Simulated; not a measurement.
# The cost of calculations on C2H3NSn

C2H3NSn (SMILES [CH]1=[Sn]2[NH][CH]12) has 7 atoms, and is taken here as neutral and with spin multiplicity 1. A run at the CCSD(T)/def2-TZVP level (161 basis functions) finished in 55 s, on 2 threads of an Arm Neoverse V1. Every run below took under a minute.

Neighbour distances include: Sn–N 2.21 Å, Sn–C 2.14 to 2.52 Å, C–N 1.37 Å, C–C 1.37 Å. Single points, computed with an electronic-structure code. Each one ran with 2 threads of an Arm Neoverse V1.

| Method | Basis | Energy (hartree) | Wall time | Notes |
| --- | --- | --- | --- | --- |
| r²SCAN-D4 | def2-SVP (83 functions) | −346.91405 | 1.5 s | no search from other starts; core potential |
| HF | STO-3G (45 functions) | −6093.49447 | 0.38 s |  |

No cost ratio is given, since the runs differ in settings.

Another geometry was used too. Neighbour distances include: Sn–N 2.28 Å, Sn–C 2.10 to 2.51 Å, C–N 1.36 Å, C–C 1.40 Å. Single point, computed with an electronic-structure code. Settings: def2-TZVP (161 functions); core potential. CCSD(T) (7 frozen orbitals) took 55 s on 2 threads of an Arm Neoverse V1. Result: energy −346.14292 hartree, correlation energy −0.86897 hartree.

The CCSD(T)/def2-TZVP run was launched with `dft run input.yaml --threads 2 --pin off --max-ram 4350MiB --events-out events.jsonl --progress --plain --runs-dir runs`.

Times are wall-clock times, each measured once on a shared host, where other jobs can slow it. The program was a development build of December 2026, and later builds may differ in speed. Unless noted, its times include a search for a lower state from other starts. The results hold for the settings shown, and need not be converged.
